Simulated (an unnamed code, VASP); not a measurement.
# RbSeBr3: PBEsol and r²SCAN

The system is a crystal of composition RbSeBr3. A relaxation of cell and atoms at the r²SCAN+rVV10 level (10 atoms, 4×4×4 k mesh) needed 5.2 min in the unnamed code, on 4 threads of an Arm Neoverse V1.

Starting cell: 10 atoms, space group P2_1/m, edges of 5.275, 8.635 and 7.550 Å, angles of 90°, 97.8° and 90°, 34.07 Å³ per atom. Relaxation of cell and atoms, computed with the unnamed code. Further output: fields on a grid. Settings: plane waves to 500 eV with PAW; a 4×4×4 k mesh; no spin polarisation. r²SCAN+rVV10 took 5.2 min on 4 threads of an Arm Neoverse V1. Result: relaxed volume 33.68 Å³/atom, gap 1.93 eV.

The cell is the same as at the start above. Single point with forces and stress, run with VASP 6.6.1. Settings: plane waves to 500 eV with PAW (Br, Rb_sv, Se); a 4×4×4 k mesh; no spin polarisation; PBEsol. Result: gap 1.68 eV, pressure 0.0 GPa, largest force 0.007 eV/Å.

The r²SCAN+rVV10 run was launched with `dft run input.yaml --threads 4 --pin off --max-ram 4608MiB --backend cpu --events-out ev --progress --plain --runs-dir out`.

Each time is the wall time of a single run on a shared host, where other jobs can slow it. The times of the unnamed code are those of a development build of December 2026. Gaps are read on the k mesh, which can miss the band edges. Results belong to these settings; their convergence is not shown here.
